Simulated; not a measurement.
# The cost of calculations on BH2

BH2 has 3 atoms, and is taken here with a charge of −1 and with spin multiplicity 5, which need not be its ground state. A run at the RPA@PBE/aug-cc-pVTZ level (92 basis functions) finished in 5.5 s, on one NVIDIA H100 GPU and 2 threads of an AMD EPYC 7R13 (Zen 3). Every run below took under a minute.

Neighbour distances: B–H 1.21 Å. Single points, run with an electronic-structure code. Settings: aug-cc-pVTZ (92 functions); unrestricted.

| Method | Energy (hartree) | Correlation energy (hartree) | Wall time | Hardware | Notes |
| --- | --- | --- | --- | --- | --- |
| BLYP | −25.70728 | – | 3.7 s | 1 × NVIDIA H100 + 2 threads, AMD EPYC 7R13 (Zen 3) |  |
| PBE | −25.68496 | – | 4.0 s | 1 × NVIDIA H100 + 2 threads, AMD EPYC 7R13 (Zen 3) |  |
| r²SCAN | −25.71364 | – | 11 s | 1 × NVIDIA H100 + 2 threads, AMD EPYC 7R13 (Zen 3) | also forces |
| HF | −25.54239 | – | 1.6 s | 1 thread, AMD EPYC 7R13 (Zen 3) |  |
| B3LYP | −25.73093 | – | 3.6 s | 1 × NVIDIA H100 + 2 threads, AMD EPYC 7R13 (Zen 3) |  |
| PBE0 | −25.68836 | – | 7.0 s | 1 × NVIDIA H100 + 2 threads, AMD EPYC 7R13 (Zen 3) | also forces |
| ωB97M-V | −25.68647 | – | 3.6 s | 1 × NVIDIA H100 + 2 threads, AMD EPYC 7R13 (Zen 3) | also forces |
| B2PLYP | −25.68491 | – | 4.5 s | 1 × NVIDIA H100 + 2 threads, AMD EPYC 7R13 (Zen 3) | 1 frozen orbital |
| RPA@PBE | −25.74728 | −0.21550 | 5.5 s | 1 × NVIDIA H100 + 2 threads, AMD EPYC 7R13 (Zen 3) | 1 frozen orbital |

No ratio to PBE is drawn for the higher levels, because of different settings or searches for a lower state. The highest filled level lies above zero in at least one run, where the extra charge is then held only by the finite basis.

The RPA@PBE run was launched with `dft run in.yaml --threads 2 --pin off --events-out ev --progress --plain --max-ram 23808MiB --backend cuda --devices 0, --max-vram 18GiB`.

Times are wall-clock times, each measured once on a shared host, where other jobs can slow it. Other jobs may have used the GPU too. The program was a development build of December 2026, and later builds may differ in speed. Unless noted, its times include a search for a lower state from other starts. The results hold for the settings shown, and need not be converged.
